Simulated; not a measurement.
# C3H6Al at 6 levels of theory: results, times and hardware

C3H6Al has 10 atoms, and is taken here with a charge of +1 and with spin multiplicity 1. A run at the CCSD(T)/def2-TZVPP level (219 basis functions) needed 84 s, on 2 threads of an Intel Xeon at 2.5 GHz. Every run below took under five minutes.

Neighbour distances: Al–C 1.86 to 2.26 Å, C–C 1.35 to 1.48 Å, Al–H 1.56 Å, C–H 1.09 to 1.11 Å. Single points, computed with an electronic-structure code. Settings: def2-TZVPP (219 functions). Each one ran with 2 threads of an Intel Xeon at 2.5 GHz.

| Method | Energy (hartree) | Correlation energy (hartree) | HOMO–LUMO gap (eV) | Wall time | Notes |
| --- | --- | --- | --- | --- | --- |
| PBE-D4 | −359.79445 | – | – | 6.0 s |  |
| r²SCAN-D4 | −359.98921 | – | – | 11 s |  |
| B3LYP-D4 | −360.12947 | – | – | 7.1 s |  |
| PBE0-D4 | −359.83264 | – | 6.82 | 8.1 s |  |
| ωB97M-V | −360.01103 | – | – | 17 s |  |
| CCSD(T) | −359.38851 | −0.61544 | – | 84 s | 8 frozen orbitals |

On like hardware and at like settings, r²SCAN-D4 took about 1.7 times as long as PBE-D4, ωB97M-V about 2.7 times and CCSD(T) about 14 times.

The CCSD(T) run was launched with `dft run in.yaml --threads 2 --pin off --events-out ev --progress --plain --max-ram 4352MiB`.

Each time is the wall time of a single run on a shared host, where other jobs can slow it. The times of the program are those of a development build of December 2026. Unless noted, its times include a search for a lower state from other starts. Results belong to these settings; their convergence is not shown here.
